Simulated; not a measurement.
# CuGePHF: results and run times by method

CuGePHF (SMILES F[P+]([Cu])=[GeH]) has 5 atoms, and is taken here with a charge of +1 and with spin multiplicity 2. A run at the r²SCAN-D4/def2-SVP level (100 basis functions) took 2.8 s, on 2 threads of an Intel Xeon 6975P-C (Granite Rapids). Every run below took under a minute.

Neighbour distances: Ge–P 2.39 Å, Cu–P 2.30 Å, P–F 1.67 Å, Ge–H 1.61 Å. Single points, computed with an electronic-structure code. Settings: unrestricted. Hardware for each run: 2 threads of an Intel Xeon 6975P-C (Granite Rapids).
- r²SCAN-D4 (def2-SVP, 100 functions; no search from other starts): 2.8 s; energy −4158.25111 hartree
- HF (STO-3G, 51 functions): 18 s; energy −4107.55637 hartree

No cost ratio is given, since the runs differ in settings. ⟨S²⟩ of the unrestricted determinant reaches 2.23, against 0.75 for a pure spin state.

The r²SCAN-D4/def2-SVP run was launched with `dft run input.yaml --threads 2 --pin off --max-ram 4350MiB --events-out events.jsonl --progress --plain --runs-dir runs`.

Times are wall-clock times, each measured once on a host shared with other jobs, which makes it rough. The times of the program are those of a development build of December 2026. Unless noted, its times include a search for a lower state from other starts. The results hold for the settings shown, and need not be converged.
